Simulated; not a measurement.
# What PBE and r²SCAN cost for Cs2WBr6

The system is a crystal of composition Cs2WBr6. A relaxation of cell and atoms at the r²SCAN level (9 atoms, 6×6×6 k mesh) took 9.5 min, on 1 thread of an Arm Neoverse N1.

Starting cell: 9 atoms, space group Fm-3m, edges of 7.672 Å, angles of 60°, 35.48 Å³ per atom. Relaxations of cell and atoms, computed with an electronic-structure code. Further output: populations. Settings: a 6×6×6 k mesh; spin-polarised.

| Method | Basis | Relaxed volume (Å³/atom) | Gap (eV) | Net moment (μB) | Wall time | Hardware |
| --- | --- | --- | --- | --- | --- | --- |
| PBE | PAW, 420 eV | 37.71 | none | 2.00 | 2.9 min | 1 thread, Arm Neoverse V2 |
| r²SCAN | PAW, 500 eV | 35.34 | none | 2.00 | 9.5 min | 1 thread, Arm Neoverse N1 |

No cost ratio is given, since the runs differ in hardware and settings.

The r²SCAN run was launched with `dft run input.yaml --threads 1 --pin off --max-ram 2560MiB --backend cpu --events-out ev --progress --plain --runs-dir out`.

Each time is the wall time of a single run on a shared host, where other jobs can slow it. The times of the program are those of a development build of December 2026. With spin, its times can include a search for a lower state. Some runs may not have reached the lowest state. The results hold for the settings shown, and need not be converged.
